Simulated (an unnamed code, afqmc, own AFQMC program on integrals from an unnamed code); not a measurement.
# PdGe: results and run times by method

PdGe has 2 atoms, and is taken here as neutral and with spin multiplicity 1.

Neighbour distances: Pd–Ge 2.19 Å. Single points, computed with the unnamed code. Settings: core potential.

| Method | Basis | Energy (hartree) | Correlation energy (hartree) | Wall time | Hardware | Notes |
| --- | --- | --- | --- | --- | --- | --- |
| PBE | def2-SVP (63 functions) | −2204.31305 | – | 18 s | 1 thread, Arm Neoverse V2 | unrestricted |
| B97M-V | def2-SVP (63 functions) | −2204.18908 | – | 75 s | 1 thread, Arm Neoverse V2 | unrestricted |
| r²SCAN | def2-SVP (63 functions) | −2204.63211 | – | 50 s | 1 thread, Arm Neoverse V2 | unrestricted |
| HF | def2-SVP (63 functions) | −2202.07079 | – | 18 s | 1 thread, Arm Neoverse V2 | unrestricted |
| B3LYP | def2-SVP (63 functions) | −2204.68601 | – | 7.0 s | 1 thread, Arm Neoverse V2 | unrestricted |
| PBE0 | def2-SVP (63 functions) | −2204.31525 | – | 12 s | 1 thread, Arm Neoverse V2 | unrestricted |
| ωB97M-V | def2-SVP (63 functions) | −2204.39172 | – | 62 s | 1 thread, Arm Neoverse V2 | unrestricted |
| B2PLYP | def2-SVP (63 functions) | −2203.95570 | – | 19 s | 1 thread, Arm Neoverse V2 | 18 frozen orbitals; unrestricted |
| MP2 | def2-SVP (63 functions) | −2202.40479 | −0.34982 | 1.5 s | 1 thread, Arm Neoverse V2 | 18 frozen orbitals; no search from other starts; also forces |
| RPA@PBE | def2-SVP (63 functions) | −2202.51927 | −0.51667 | 22 s | 1 thread, Arm Neoverse V2 | 18 frozen orbitals; unrestricted |
| CCSD(T) | def2-SVP (63 functions) | −2202.42014 | −0.36517 | 9.0 s | 1 thread, Arm Neoverse V2 | 18 frozen orbitals |
| CCSD(T) | def2-TZVPP (104 functions) | −2202.85514 | −0.50343 | 7.0 s | 1 × NVIDIA H100 + 1 thread, AMD EPYC 7R13 (Zen 3) | 18 frozen orbitals |
| CCSD(T) | def2-QZVPP (177 functions) | −2202.93519 | −0.53949 | 91 s | 1 thread, Arm Neoverse V1 | 18 frozen orbitals |
| CCSDT(Q) | def2-SVP (63 functions) | −2202.42065 | −0.36567 | 33 s | 1 thread, Arm Neoverse V2 | 18 frozen orbitals |

On like hardware and at like settings, CCSDT(Q)/def2-SVP took about 3.6 times as long as CCSD(T)/def2-SVP. ⟨S²⟩ of the unrestricted determinant reaches 0.93, against 0.00 for a pure spin state. CCSDT(Q)/def2-SVP lies 0.51 millihartree below CCSD(T)/def2-SVP. The T1 diagnostic reaches 0.066, so coupled cluster is less dependable here than usual.

The geometry is the same as above. Single point, run with afqmc (an in-house AFQMC program). Settings: def2-TZVPP (104 functions); 14 correlated electrons; integrals made beforehand; AFQMC/HF (phaseless, with the HF trial state; statistical error 1.56 millihartree). Result: energy −2202.85837 hartree.

The AFQMC/HF/def2-TZVPP run was launched with `afqmc ham --method phaseless --trial hf --walkers 3400 --populations 20 --least-time 40 --time-step 0.005 --steps-per-block 20 --equilibration-blocks 160 --max-blocks 4000 --target-error 0.0011 --factor-cut 1e-05 --seed 133 --taylor-order 6`.

Each time is the wall time of a single run on a shared host, where other jobs can slow it. Other jobs may have used the GPU too. The times of the unnamed code are those of a development build of December 2026. Unless noted, its times include a search for a lower state from other starts. The results hold for the settings shown, and need not be converged.
